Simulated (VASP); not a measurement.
# LiVO2 at 2 levels of theory: results, times and hardware

The system is a crystal of composition LiVO2. A run at the r²SCAN+U level (8 atoms, 4×8×7 k mesh) needed 32 min in VASP, with 1 MPI rank on an Intel Xeon (Emerald Rapids).

Cell: 8 atoms, space group P4/mmm, edges of 6.059, 3.030 and 3.918 Å, angles of 90°, 8.99 Å³ per atom. Single points with forces, stress and populations, computed with VASP 6.6.1. Settings: a 4×8×7 k mesh; spin-polarised.
- PBEsol (plane waves to 750 eV with PAW (Li_sv, O, V_sv)): 8.2 min with 1 MPI rank on an AMD EPYC (Zen 5); no gap, pressure −15.1 GPa, net moment 3.30 μB
- r²SCAN+U (plane waves to 830 eV with PAW (Li_sv, O, V_sv); U = 4.5 eV on V; also fields on a grid): 32 min with 1 MPI rank on an Intel Xeon (Emerald Rapids); no gap, pressure −1.5 GPa, net moment 4.00 μB

No cost ratio is given, since the runs differ in hardware and settings. The time of r²SCAN+U includes a first step with PBE, which took 9.4 min.

Each step of the r²SCAN+U run was launched with `mpirun -np 1 vasp_std > vasp.out`.

Each time is the wall time of a single run on a shared host, where other jobs can slow it. The results hold for the settings shown, and need not be converged.
